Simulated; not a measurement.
# Timings for C3H7LiO: HF and r²SCAN

C3H7LiO has 12 atoms, and is taken here as neutral and with spin multiplicity 1. A run at the r²SCAN-D4/def2-SVP level (100 basis functions) finished in 1.1 s, on 2 threads of an Intel Xeon Platinum 8488C (Sapphire Rapids).

Neighbour distances include: C–O 1.37 Å, C–C 1.32 to 1.49 Å, Li–O 1.93 Å, Li–C 2.16 to 2.33 Å. Single points, computed with an electronic-structure code. Each one ran with 2 threads of an Intel Xeon Platinum 8488C (Sapphire Rapids).

| Method | Basis | Energy (hartree) | Wall time | Notes |
| --- | --- | --- | --- | --- |
| r²SCAN-D4 | def2-SVP (100 functions) | −200.94694 | 1.1 s | no search from other starts |
| HF | STO-3G (32 functions) | −197.43500 | 0.14 s |  |

No cost ratio is given, since the runs differ in settings.

The r²SCAN-D4/def2-SVP run was launched with `dft run input.yaml --threads 2 --pin off --max-ram 4350MiB --events-out events.jsonl --progress --plain --runs-dir runs`.

Each time is the wall time of a single run on a host shared with other jobs, which makes it rough. The program was a development build of December 2026, and later builds may differ in speed. Unless noted, its times include a search for a lower state from other starts. The results hold for the settings shown, and need not be converged.
